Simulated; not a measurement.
# In2SiH4 at 2 levels of theory: results, times and hardware

In2SiH4 has 7 atoms, and is taken here as neutral and with spin multiplicity 1. A run at the r²SCAN-D4/def2-SVP level (90 basis functions) needed 0.96 s, on 2 threads of an Intel Xeon 6975P-C (Granite Rapids).

Neighbour distances: In–Si 2.91 Å, Si–H 1.51 Å. No bond of normal length joins InSiH2, In, H and H, which come within 2.44 Å. Single points, computed with an electronic-structure code. Each one ran with 2 threads of an Intel Xeon 6975P-C (Granite Rapids).

| Method | Basis | Energy (hartree) | HOMO–LUMO gap (eV) | Wall time | Notes |
| --- | --- | --- | --- | --- | --- |
| r²SCAN-D4 | def2-SVP (90 functions) | −672.08055 | 1.98 | 0.96 s | no search from other starts; core potential |
| HF | STO-3G (67 functions) | −11653.35994 | – | 0.56 s |  |

No cost ratio is given, since the runs differ in settings.

The r²SCAN-D4/def2-SVP run was launched with `dft run input.yaml --threads 2 --pin off --max-ram 4350MiB --events-out events.jsonl --progress --plain --runs-dir runs`.

Times are wall-clock times, each measured once on a host shared with other jobs, which makes it rough. The program was a development build of December 2026, and later builds may differ in speed. Unless noted, its times include a search for a lower state from other starts. Results belong to these settings; their convergence is not shown here.
